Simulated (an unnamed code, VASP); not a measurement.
# The cost of calculations on Ca2TiO4

The system is a crystal of composition Ca2TiO4. A relaxation of cell and atoms at the r²SCAN+rVV10 level (7 atoms, 8×8×4 k mesh) took 62 s in the unnamed code, on 4 threads of an Arm Neoverse V2.

Starting cell: 7 atoms, space group C2/m, edges of 5.324, 5.324 and 6.075 Å, angles of 118.2°, 118.2° and 33.1°, 11.69 Å³ per atom. Relaxation of cell and atoms, computed with the unnamed code. Settings: plane waves to 500 eV with PAW; an 8×8×4 k mesh; no spin polarisation. r²SCAN+rVV10 took 62 s on 4 threads of an Arm Neoverse V2. Result: relaxed volume 11.73 Å³/atom, gap 2.10 eV.

The cell is the same as at the start above. Single point with forces, stress and fields on a grid, computed with VASP 6.6.1. Settings: plane waves to 600 eV with PAW (Ca_sv, O, Ti_sv); an 8×8×4 k mesh; no spin polarisation; PBEsol. Result: gap 1.60 eV, pressure 0.6 GPa, largest force 0.017 eV/Å.

The r²SCAN+rVV10 run was launched with `dft run input.yaml --threads 4 --pin off --max-ram 4608MiB --backend cpu --events-out ev --progress --plain --runs-dir out`.

Each time is the wall time of a single run on a shared host, where other jobs can slow it. The times of the unnamed code are those of a development build of December 2026. Gaps are read on the k mesh, which can miss the band edges. The results hold for the settings shown, and need not be converged.
